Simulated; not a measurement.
# The cost of calculations on Al2BH5O

Al2BH5O has 9 atoms, and is taken here as neutral and with spin multiplicity 1. A run at the CCSD(T)/def2-TZVPP level (216 basis functions) finished in 72 s, on 2 threads of an Arm Neoverse V1. Every run below took under five minutes.

Neighbour distances: Al–O 1.68 to 1.69 Å, Al–B 2.12 Å, Al–H 1.58 to 1.59 Å, B–H 1.20 Å. Single points, run with an electronic-structure code. Settings: def2-TZVPP (216 functions). Each run used 2 threads of an Arm Neoverse V1.

| Method | Energy (hartree) | Correlation energy (hartree) | HOMO–LUMO gap (eV) | Wall time | Notes |
| --- | --- | --- | --- | --- | --- |
| PBE-D4 | −587.62544 | – | – | 2.6 s |  |
| r²SCAN-D4 | −587.92374 | – | – | 6.0 s |  |
| B3LYP-D4 | −588.10786 | – | – | 3.4 s |  |
| PBE0-D4 | −587.68411 | – | 4.96 | 3.9 s |  |
| ωB97M-V | −587.95776 | – | – | 13 s |  |
| CCSD(T) | −586.96477 | −0.54949 | – | 72 s | 12 frozen orbitals |

With matching settings and hardware, r²SCAN-D4 took about 2.3 times as long as PBE-D4, ωB97M-V about 4.9 times and CCSD(T) about 28 times.

The CCSD(T) run was launched with `dft run in.yaml --threads 2 --pin off --events-out ev --progress --plain --max-ram 4352MiB`.

Times are wall-clock times, each measured once on a shared host, where other jobs can slow it. The program was a development build of December 2026, and later builds may differ in speed. Unless noted, its times include a search for a lower state from other starts. The results hold for the settings shown, and need not be converged.
